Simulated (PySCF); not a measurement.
What LDA and PBE0 cost for C5H9F3N

C5H9F3N (SMILES CC(=[N+](C)C)C(F)(F)F) has 18 atoms, and is taken here with a charge of +1 and with spin multiplicity 1. An NMR calculation at the PBE0/pcSseg-1 level (198 basis functions) finished in 33 s in PySCF, on 1 thread of an Arm Neoverse V2. Every run below took under a minute.

Neighbour distances: C–F 1.32 to 1.34 Å, C–N 1.29 to 1.44 Å, C–C 1.47 to 1.54 Å, C–H 1.09 to 1.10 Å. NMR calculations, run with PySCF 2.14.0 (with in-house routines). Settings: density fitting. Each one ran with 1 thread of an Arm Neoverse V2.

Method  Basis                     Mean C shielding (ppm)  Mean H shielding (ppm)  HOMO–LUMO gap (eV)  Wall time  Notes
LDA     pcSseg-0 (99 functions)   96.7                    28.62                   4.81                12 s       also field gradients and a triplet excitation
PW91    pcSseg-1 (198 functions)  93.2                    27.97                   4.89                38 s
PBE0    pcSseg-1 (198 functions)  99.6                    28.01                   7.17                33 s       also field gradients and fields on a grid

No ratio to LDA/pcSseg-0 is drawn for PBE0/pcSseg-1, since the runs differ in settings.

Times are wall-clock times, each measured once on a host shared with other jobs, which makes it rough. Results belong to these settings; their convergence is not shown here.
